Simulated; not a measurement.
# The cost of calculations on B16P16O

The system is a supercell of composition B16P16O. A run at the HSE06 level (33 atoms, 1×1×1 shifted k mesh) needed 14 s, on 8 threads of an Intel Xeon Platinum 8259CL (Cascade Lake). Every run below took under a minute.

Cell: 33 atoms, edges of 7.878 Å, angles of 109.5°, 11.40 Å³ per atom. Single points with forces, run with an electronic-structure code. Settings: no spin polarisation. Each run used 8 threads of an Intel Xeon Platinum 8259CL (Cascade Lake).

| Method | Basis | k mesh | Gap (eV) | Largest force (eV/Å) | Wall time |
| --- | --- | --- | --- | --- | --- |
| LDA | PAW (an earlier set), 420 eV | 1×1×1 shifted | 0.67 | 0.164 | 2.2 s |
| PBE | PAW (an earlier set), 420 eV | 2×2×2 shifted | 0.63 | 0.250 | 4.3 s |
| r²SCAN | PAW (an earlier set), 500 eV | 1×1×1 shifted | 0.83 | 0.213 | 4.2 s |
| HSE06 | PAW (an earlier set), 420 eV | 1×1×1 shifted | 1.50 | 0.297 | 14 s |

With matching settings and hardware, HSE06 took about 6.4 times as long as LDA. No ratio to LDA is drawn for r²SCAN, since the runs differ in settings. From LDA to HSE06 the gap goes from 0.67 to 1.50 eV. At one k point in this cell, the results of HSE06 may be off.

The HSE06 run was launched with `dft run input.yaml --threads 8 --pin off --max-ram 19783MiB --backend cpu --events-out ev --progress --plain --runs-dir out`.

Each time is the wall time of a single run on a shared host, where other jobs can slow it. The times of the program are those of a development build of December 2026. Gaps lie between the cell's highest filled and lowest empty level on the k mesh. The 1×1×1 mesh is coarse, and a denser one would cost more. The results hold for the settings shown, and need not be converged.
